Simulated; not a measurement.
# How long does CCSD(T) take for C2H6Sb?

C2H6Sb (SMILES [CH2][SbH][CH3]) has 9 atoms, and is taken here as neutral and with spin multiplicity 2. A run at the CCSD(T)/def2-TZVPP level (196 basis functions) took 4.9 min, on 4 threads of an Arm Neoverse V1.

Neighbour distances: C–Sb 2.10 to 2.16 Å, Sb–H 1.71 Å, C–H 1.08 to 1.09 Å. Single points, computed with an electronic-structure code. Settings: unrestricted; core potential. Hardware for each run: 4 threads of an Arm Neoverse V1.

| Method | Basis | Energy (hartree) | Correlation energy (hartree) | Dipole (D) | Wall time | Notes |
| --- | --- | --- | --- | --- | --- | --- |
| LDA | def2-TZVPP (196 functions) | −318.87547 | – | – | 1.4 s |  |
| revPBE-D4 | def2-TZVPP (196 functions) | −320.06977 | – | – | 2.4 s |  |
| B97M-V | def2-TZVPP (196 functions) | −320.02792 | – | – | 11 s |  |
| r²SCAN-D4 | def2-TZVPP (196 functions) | −320.07418 | – | 0.64 | 6.5 s | also forces |
| HSE06-D4 | def2-TZVPP (196 functions) | −319.92892 | – | – | 3.6 s |  |
| PBE0-D4 | def2-TZVPP (196 functions) | −319.93648 | – | – | 3.5 s |  |
| ωB97X-V | def2-TZVPP (196 functions) | −319.98181 | – | – | 9.5 s |  |
| PBE-QIDH | def2-TZVPP (196 functions) | −319.71913 | – | – | 5.5 s | 6 frozen orbitals |
| MP2 | def2-QZVPP (376 functions) | −319.40434 | −0.94225 | – | 22 s | 6 frozen orbitals |
| RPA@PBE | def2-TZVPP (196 functions) | −319.50367 | −1.08886 | – | 7.0 s | 6 frozen orbitals |
| CCSD(T) | def2-TZVPP (196 functions) | −319.19101 | −0.73491 | – | 4.9 min | 6 frozen orbitals |

No ratio to LDA/def2-TZVPP is drawn for the higher levels, because of different settings or searches for a lower state.

The CCSD(T)/def2-TZVPP run was launched with `dft run in.yaml --threads 4 --pin off --events-out ev --progress --plain --max-ram 10444MiB`.

Times are wall-clock times, each measured once on a shared host, where other jobs can slow it. The program was a development build of December 2026, and later builds may differ in speed. Unless noted, its times include a search for a lower state from other starts. The results hold for the settings shown, and need not be converged.
